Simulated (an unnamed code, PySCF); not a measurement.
# The cost of calculations on C4H5BO2S

C4H5BO2S (SMILES OB(O)c1ccsc1) has 13 atoms, and is taken here as neutral and with spin multiplicity 1. A run at the CCSD(T)/def2-TZVPP level (329 basis functions) finished in 17 s in the unnamed code, on one NVIDIA H100 GPU and 2 threads of an AMD EPYC 7R13 (Zen 3).

Neighbour distances include: C–S 1.70 to 1.71 Å, B–O 1.36 to 1.37 Å, C–C 1.36 to 1.43 Å, B–C 1.55 Å. Single points, run with the unnamed code. Each run used one NVIDIA H100 GPU and 2 threads of an AMD EPYC 7R13 (Zen 3).

| Method | Basis | Energy (hartree) | Correlation energy (hartree) | HOMO–LUMO gap (eV) | Dipole (D) | Wall time | Notes |
| --- | --- | --- | --- | --- | --- | --- | --- |
| PBE-D4 | def2-TZVPP (329 functions) | −728.63574 | – | 4.39 | 1.34 | 3.5 s | also forces |
| r²SCAN-D4 | def2-TZVPP (329 functions) | −728.98918 | – | 4.71 | 1.40 | 4.1 s | also forces |
| B3LYP-D4 | def2-TZVPP (329 functions) | −729.23140 | – | 5.85 | 1.39 | 5.5 s | also forces |
| PBE0-D4 | def2-TZVPP (329 functions) | −728.68286 | – | 6.27 | – | 3.7 s |  |
| ωB97X-V | def2-TZVPP (329 functions) | −729.02494 | – | 10.59 | – | 6.5 s |  |
| B2PLYP | def2-TZVPP (329 functions) | −728.80832 | – | – | – | 4.9 s | 12 frozen orbitals |
| MP2 | def2-QZVPP (619 functions) | −728.08558 | −1.47584 | – | – | 5.5 s | 12 frozen orbitals |
| CCSD(T) | def2-TZVPP (329 functions) | −728.05207 | −1.46813 | – | – | 17 s | 12 frozen orbitals |

No ratio to PBE-D4/def2-TZVPP is drawn for the higher levels, because of different settings or a GPU on a shared host.

Another geometry was used too. Neighbour distances include: C–S 1.71 to 1.72 Å, B–O 1.36 Å, C–C 1.35 to 1.43 Å, B–C 1.56 Å. NMR calculations, run with PySCF 2.14.0 (with in-house routines). Settings: density fitting. Hardware for each run: 1 thread of an Arm Neoverse V1.

| Method | Basis | Mean C shielding (ppm) | Mean H shielding (ppm) | HOMO–LUMO gap (eV) | Notes |
| --- | --- | --- | --- | --- | --- |
| PW91 | pcSseg-1 (168 functions) | 45.7 | 25.89 | 4.38 |  |
| LC-ωPBE | 6-311+G(2d,p) (254 functions) | 50.4 | 25.66 | 10.62 | continuum solvent, chloroform |

The CCSD(T)/def2-TZVPP run was launched with `dft run in.yaml --threads 2 --pin off --events-out ev --progress --plain --max-ram 22528MiB --backend cuda --devices 0, --max-vram 18GiB`.

Each time is the wall time of a single run on a host shared with other jobs, which makes it rough. Other jobs may have used the GPU too. The unnamed code was a development build of December 2026, and later builds may differ in speed. Unless noted, its times include a search for a lower state from other starts. Results belong to these settings; their convergence is not shown here.
